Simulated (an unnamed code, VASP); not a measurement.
# CaH2O2 at 9 levels of theory: results, times and hardware

The system is a crystal of composition CaH2O2. A run at the G₀W₀@PBE level (5 atoms, 6×6×4 k mesh) needed 14 s in the unnamed code, on one NVIDIA H100 GPU and 2 threads of an AMD EPYC 7R13 (Zen 3).

Cell: 5 atoms, space group P-3m1, edges of 3.589, 3.589 and 4.911 Å, angles of 90°, 90° and 120°, 10.96 Å³ per atom. Single points, computed with the unnamed code. Settings: a 6×6×4 k mesh; no spin polarisation.

| Method | Basis | Gap (eV) | Pressure (GPa) | Largest force (eV/Å) | Wall time | Hardware | Notes |
| --- | --- | --- | --- | --- | --- | --- | --- |
| PBE-D3(BJ) | PAW, 420 eV | 4.27 | 0.9 | 0.803 | 0.66 s | 2 threads, Intel Xeon 6975P-C (Granite Rapids) | also forces and stress |
| r²SCAN | PAW, 500 eV | 4.86 | 0.2 | 0.424 | 4.7 s | 1 thread, AMD EPYC 7R43 (Zen 3) | also forces and stress |
| HSE06 | PAW, 420 eV | 5.99 | 0.5 | 0.289 | 32 s | 1 × NVIDIA H100 + 2 threads, AMD EPYC 7R13 (Zen 3) | also forces, stress, bands on a path and fields on a grid |
| PBE0 | PAW, 420 eV | 6.73 | 0.5 | 0.292 | 15 s | 1 × NVIDIA H100 + 2 threads, AMD EPYC 7R13 (Zen 3) | also forces, stress, bands on a path and fields on a grid |
| G₀W₀@HSE06 | PAW, 420 eV | 7.46 | – | – | 16 s | 1 × NVIDIA H100 + 2 threads, AMD EPYC 7R13 (Zen 3) | 124 empty bands; screening to 100 eV; contour deformation |
| G₀W₀@PBE | PAW, 420 eV | 6.77 | – | – | 14 s | 1 × NVIDIA H100 + 2 threads, AMD EPYC 7R13 (Zen 3) | 275 empty bands; screening to 170 eV; contour deformation |
| G₀W₀@PBEsol | PAW, 420 eV | 6.74 | – | – | 20 s | 1 × NVIDIA H100 + 2 threads, AMD EPYC 7R13 (Zen 3) | 275 empty bands; screening to 170 eV; contour deformation |

No ratio to PBE-D3(BJ) is drawn for the higher levels, since the runs differ in hardware and settings. From PBE-D3(BJ) to HSE06 the gap goes from 4.27 to 5.99 eV. The 7.46 eV of G₀W₀@HSE06 is a quasiparticle gap; its starting point has 5.99 eV.

The starting cell is the same as above. Relaxations of cell and atoms, run with the unnamed code. Settings: no spin polarisation.

| Method | Basis | k mesh | Relaxed volume (Å³/atom) | Gap (eV) | Wall time | Hardware | Notes |
| --- | --- | --- | --- | --- | --- | --- | --- |
| PBE | PAW (an earlier set), 420 eV | 6×6×6 | 11.36 | 4.09 | 6.4 s | 2 threads, Arm Neoverse V2 |  |
| r²SCAN | PAW, 500 eV | 9×9×6 | 10.76 | 4.90 | 47 s | 1 thread, AMD EPYC 7R43 (Zen 3) | also fields on a grid |

No cost ratio is given, since the runs differ in hardware and settings.

The cell is the same as at the start above. Single points, run with VASP 6.6.1. Settings: no spin polarisation.

| Method | Basis | k mesh | Gap (eV) | Pressure (GPa) | Largest force (eV/Å) | Hardware | Notes |
| --- | --- | --- | --- | --- | --- | --- | --- |
| PBE | PAW (Ca_sv, H, O), 520 eV | 9×9×6 | 4.25 | 3.1 | 0.948 | 1 MPI rank, AMD EPYC 9R45 (Zen 5) | also forces and stress |
| PBE0 | PAW (Ca_sv, H, O), 520 eV | 6×6×4 | 6.71 | 1.0 | 0.418 | 4 MPI ranks, Intel Xeon Platinum 8375C (Ice Lake) | also forces, stress and fields on a grid |
| G₀W₀@LDA | PAW (Ca_sv_GW, H_GW, O_GW), 500 eV | 4×4×4 | 6.64 | – | – | 4 MPI ranks, Intel Xeon 6975P-C (Granite Rapids) | 240 bands; screening to 150 eV; PRECFOCK = Fast |

The 6.64 eV of G₀W₀@LDA is a quasiparticle gap; its starting point has 3.95 eV.

Each step of the G₀W₀@LDA run was launched with `mpirun -np 4 vasp_std > vasp.out`.

Times are wall-clock times, each measured once on a host shared with other jobs, which makes it rough. Other jobs may have used the GPU too. The times of the unnamed code are those of a development build of December 2026. Gaps are read on the k mesh, which can miss the band edges. The results hold for the settings shown, and need not be converged.
